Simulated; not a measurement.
# Timings for ScPdGe: PBEsol and r²SCAN

The system is a crystal of composition ScPdGe. A relaxation of the atoms at the r²SCAN level (6 atoms, 9×9×5 k mesh) finished in 2.0 min, on 2 threads of an Intel Xeon Platinum 8375C (Ice Lake), building on an earlier run.

Starting cell: 6 atoms, space group P6_3mc, edges of 4.202, 4.202 and 6.677 Å, angles of 90°, 90° and 60°, 17.02 Å³ per atom. Relaxation of the atoms, run with an electronic-structure code. Further output: DOS, Bader charges, populations and fields on a grid. Settings: plane waves to 500 eV with PAW; a 9×9×5 k mesh; no spin polarisation; started from an earlier run. r²SCAN took 2.0 min on 2 threads of an Intel Xeon Platinum 8375C (Ice Lake). Result: no gap.

Another cell: 6 atoms, space group P6_3mc, edges of 4.263, 4.263 and 6.774 Å, angles of 90°, 90° and 60°, 17.77 Å³ per atom. Single point with forces, stress, bands on a path, DOS, Bader charges, populations and fields on a grid, run with an electronic-structure code. Settings: plane waves to 420 eV with PAW; a 9×9×5 k mesh; no spin polarisation; started from an earlier run. PBEsol took 98 s on 1 thread of an Intel Xeon Platinum 8488C (Sapphire Rapids). Result: no gap, pressure −3.8 GPa, largest force 0.306 eV/Å.

The r²SCAN run was launched with `dft run input.yaml --threads 2 --pin off --max-ram 3584MiB --backend cpu --events-out ev --progress --plain --runs-dir out`.

Each time is the wall time of a single run on a shared host, where other jobs can slow it. The program was a development build of December 2026, and later builds may differ in speed. The results hold for the settings shown, and need not be converged.
